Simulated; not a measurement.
# The cost of calculations on C2H9InN2O

C2H9InN2O (SMILES C[N](C)[In]([NH2])[OH]) has 15 atoms, and is taken here as neutral and with spin multiplicity 1. A run at the CCSD(T)/def2-TZVPP level (331 basis functions) finished in 16 s, on one NVIDIA H100 GPU and 2 threads of an AMD EPYC 7R13 (Zen 3).

Neighbour distances include: In–O 1.99 Å, In–N 2.01 to 2.02 Å, C–N 1.44 Å, O–H 0.96 Å. Single points, computed with an electronic-structure code. Settings: core potential. Hardware for each run: one NVIDIA H100 GPU and 2 threads of an AMD EPYC 7R13 (Zen 3).

| Method | Basis | Energy (hartree) | Correlation energy (hartree) | HOMO–LUMO gap (eV) | Dipole (D) | Wall time | Notes |
| --- | --- | --- | --- | --- | --- | --- | --- |
| LDA | def2-TZVPP (331 functions) | −454.09943 | – | 2.73 | – | 5.5 s |  |
| BLYP-D4 | def2-TZVPP (331 functions) | −456.50023 | – | 2.77 | – | 3.2 s |  |
| B97M-V | def2-TZVPP (331 functions) | −456.57479 | – | 3.21 | – | 5.5 s |  |
| r²SCAN-D4 | def2-TZVPP (331 functions) | −456.54171 | – | 3.32 | 2.00 | 4.7 s | also forces |
| HSE06-D4 | def2-TZVPP (331 functions) | −456.30125 | – | 4.23 | – | 4.2 s |  |
| PBE0-D4 | def2-TZVPP (331 functions) | −456.31725 | – | 5.00 | – | 4.4 s |  |
| r²SCAN0-D4 | def2-TZVPP (331 functions) | −456.47169 | – | 5.32 | – | 3.7 s |  |
| B2PLYP | def2-TZVPP (331 functions) | −456.19337 | – | – | – | 5.5 s | 9 frozen orbitals |
| MP2 | def2-QZVPP (637 functions) | −455.66003 | −1.58347 | – | – | 10 s | 9 frozen orbitals |
| RPA@PBE | def2-TZVPP (331 functions) | −456.03395 | −2.05333 | – | – | 11 s | 9 frozen orbitals |
| CCSD(T) | def2-TZVPP (331 functions) | −455.46011 | −1.39872 | – | – | 16 s | 9 frozen orbitals |

No ratio to LDA/def2-TZVPP is drawn for the higher levels, because of different settings or a GPU on a shared host.

The CCSD(T)/def2-TZVPP run was launched with `dft run in.yaml --threads 2 --pin off --events-out ev --progress --plain --max-ram 32768MiB --backend cuda --devices 0, --max-vram 18GiB`.

Each time is the wall time of a single run on a shared host, where other jobs can slow it. Other jobs may have used the GPU too. The times of the program are those of a development build of December 2026. Unless noted, its times include a search for a lower state from other starts. Results belong to these settings; their convergence is not shown here.
